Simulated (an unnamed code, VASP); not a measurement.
# How long does r²SCAN take for NaGaBP2H3O10?

The system is a periodic cell of composition NaGaBP2H3O10. A run at the r²SCAN level (36 atoms, 4×4×3 k mesh) needed 81 s in the unnamed code, on 1 thread of an Intel Xeon 6975P-C (Granite Rapids).

Cell: 36 atoms, space group C2/c, edges of 6.713, 6.713 and 9.210 Å, angles of 110.6°, 110.6° and 75.7°, 10.00 Å³ per atom. Single points with forces, stress, populations and field gradients, run with the unnamed code. Settings: a 4×4×3 k mesh; no spin polarisation. Hardware for each run: 1 thread of an Intel Xeon 6975P-C (Granite Rapids).

| Method | Basis | Gap (eV) | Pressure (GPa) | Largest force (eV/Å) | Wall time |
| --- | --- | --- | --- | --- | --- |
| PBE | PAW, 420 eV | 4.96 | 0.7 | 0.209 | 46 s |
| r²SCAN | PAW, 500 eV | 5.68 | −5.3 | 0.449 | 81 s |

No cost ratio is given, since the runs differ in settings.

The cell is the same as above. Single point with forces, stress and field gradients, computed with VASP 6.6.1. Settings: plane waves to 580 eV with PAW (B, Ga_d, H, Na_pv, O, P); a 4×4×3 k mesh; no spin polarisation. r²SCAN result: gap 5.68 eV, pressure −5.8 GPa, largest force 0.632 eV/Å.

The forces show that the atoms are well away from equilibrium.

The r²SCAN (unnamed code) run was launched with `dft run input.yaml --threads 1 --pin off --max-ram 2560MiB --backend cpu --events-out ev --progress --plain --runs-dir out`.

Each time is the wall time of a single run on a shared host, where other jobs can slow it. The unnamed code was a development build of December 2026, and later builds may differ in speed. Gaps are read on the k mesh, which can miss the band edges. The results hold for the settings shown, and need not be converged.
